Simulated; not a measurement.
# How long does PBE0 take for K3Na?

K3Na has 4 atoms, and is taken here as neutral and with spin multiplicity 3, which need not be its ground state. A run at the PBE0/def2-TZVP level (131 basis functions) needed 16 s, on 2 threads of an Arm Neoverse V2. Every run below took under a minute.

Neighbour distances: K–K 4.56 Å, K–Na 3.73 to 4.19 Å. Single points, computed with an electronic-structure code. Settings: def2-TZVP (131 functions); unrestricted; no search from other starts. Each one ran with 2 threads of an Arm Neoverse V2.

| Method | Energy (hartree) | Wall time | Notes |
| --- | --- | --- | --- |
| PBE | −1961.27982 | 13 s | started from an earlier run |
| r²SCAN | −1961.89844 | 32 s | started from an earlier run |
| PBE0 | −1961.43417 | 16 s |  |

No ratio to PBE is drawn for r²SCAN or PBE0, because of different settings or a start from an earlier run.

The PBE0 run was launched with `dft run in.yaml --threads 2 --pin off --events-out ev --progress --plain --max-ram 4352MiB`.

Times are wall-clock times, each measured once on a shared host, where other jobs can slow it. The times of the program are those of a development build of December 2026. Results belong to these settings; their convergence is not shown here.
